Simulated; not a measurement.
# What PBE and CCSD(T) cost for GaHOBr

GaHOBr (SMILES [OH][Ga][Br]) has 4 atoms, and is taken here as neutral and with spin multiplicity 4, which need not be its ground state. A run at the CCSD(T)/def2-SVPD level (110 basis functions) needed 7.3 min, on 1 thread of an Arm Neoverse V1.

Neighbour distances: Ga–Br 2.31 Å, Ga–O 1.79 Å, O–H 0.96 Å. Single points, computed with an electronic-structure code. Settings: unrestricted. Each run used 1 thread of an Arm Neoverse V1.

| Method | Basis | Energy (hartree) | Correlation energy (hartree) | Wall time | Notes |
| --- | --- | --- | --- | --- | --- |
| PBE | def2-SVPD (110 functions) | −4573.33913 | – | 39 s |  |
| revPBE | def2-SVPD (110 functions) | −4573.71147 | – | 34 s |  |
| r²SCAN | def2-SVPD (110 functions) | −4574.04189 | – | 87 s |  |
| HF | def2-SVPD (110 functions) | −4570.39006 | – | 53 s |  |
| B3LYP | 6-31G* (87 functions) | −4574.18449 | – | 24 s |  |
| MP2 | def2-SVPD (110 functions) | −4570.95937 | −0.56931 | 72 s | 19 frozen orbitals |
| CCSD(T) | def2-SVPD (110 functions) | −4570.98767 | −0.59762 | 7.3 min | 19 frozen orbitals |

No ratio to PBE/def2-SVPD is drawn for the higher levels, because of different settings or searches for a lower state. MP2/def2-SVPD gives 95 % of the correlation energy of CCSD(T)/def2-SVPD.

The CCSD(T)/def2-SVPD run was launched with `dft run in.yaml --threads 1 --pin off --max-ram 2610MiB --events-out events.jsonl --progress --plain --runs-dir runs`.

Each time is the wall time of a single run on a shared host, where other jobs can slow it. The times of the program are those of a development build of December 2026. Unless noted, its times include a search for a lower state from other starts. Results belong to these settings; their convergence is not shown here.
